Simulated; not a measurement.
# How long does r²SCAN take for C5H4Cl2?

C5H4Cl2 (SMILES C#CC1(Cl)CC1Cl) has 11 atoms, and is taken here as neutral and with spin multiplicity 1. A run at the r²SCAN-D4/def2-SVP level (126 basis functions) took 2.8 s, on 2 threads of an Intel Xeon at 2.7 GHz. Every run below took under ten seconds.

Neighbour distances: C–Cl 1.75 to 1.77 Å, C–C 1.20 to 1.51 Å, C–H 1.05 to 1.08 Å. Single points, computed with an electronic-structure code. Each run used 2 threads of an Intel Xeon at 2.7 GHz.

| Method | Basis | Energy (hartree) | Wall time | Notes |
| --- | --- | --- | --- | --- |
| r²SCAN-D4 | def2-SVP (126 functions) | −1112.62001 | 2.8 s | no search from other starts |
| HF | STO-3G (47 functions) | −1098.37744 | 0.53 s |  |

No ratio is drawn from the two times, since the runs differ in settings.

The r²SCAN-D4/def2-SVP run was launched with `dft run input.yaml --threads 2 --pin off --max-ram 4350MiB --events-out events.jsonl --progress --plain --runs-dir runs`.

Times are wall-clock times, each measured once on a host shared with other jobs, which makes it rough. The program was a development build of December 2026, and later builds may differ in speed. Unless noted, its times include a search for a lower state from other starts. The results hold for the settings shown, and need not be converged.
